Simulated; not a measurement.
# CHAgN at 2 levels of theory: results, times and hardware

CHAgN (SMILES [N]=[CH][Ag]) has 4 atoms, and is taken here as neutral and with spin multiplicity 2. A run at the r²SCAN-D4/def2-SVP level (64 basis functions) took 1.4 s, on 2 threads of an Arm Neoverse V2. Every run below took under ten seconds.

Neighbour distances: Ag–C 2.13 Å, C–N 1.20 Å, C–H 1.10 Å. Single points, computed with an electronic-structure code. Settings: unrestricted. Each run used 2 threads of an Arm Neoverse V2.
- r²SCAN-D4 (def2-SVP, 64 functions; no search from other starts; core potential): 1.4 s; energy −240.27347 hartree
- HF (STO-3G, 38 functions): 5.4 s; energy −5238.22642 hartree

No cost ratio is given, since the runs differ in settings. ⟨S²⟩ of the unrestricted determinant reaches 1.86, against 0.75 for a pure spin state.

The r²SCAN-D4/def2-SVP run was launched with `dft run input.yaml --threads 2 --pin off --max-ram 4350MiB --events-out events.jsonl --progress --plain --runs-dir runs`.

Each time is the wall time of a single run on a host shared with other jobs, which makes it rough. The program was a development build of December 2026, and later builds may differ in speed. Unless noted, its times include a search for a lower state from other starts. The results hold for the settings shown, and need not be converged.
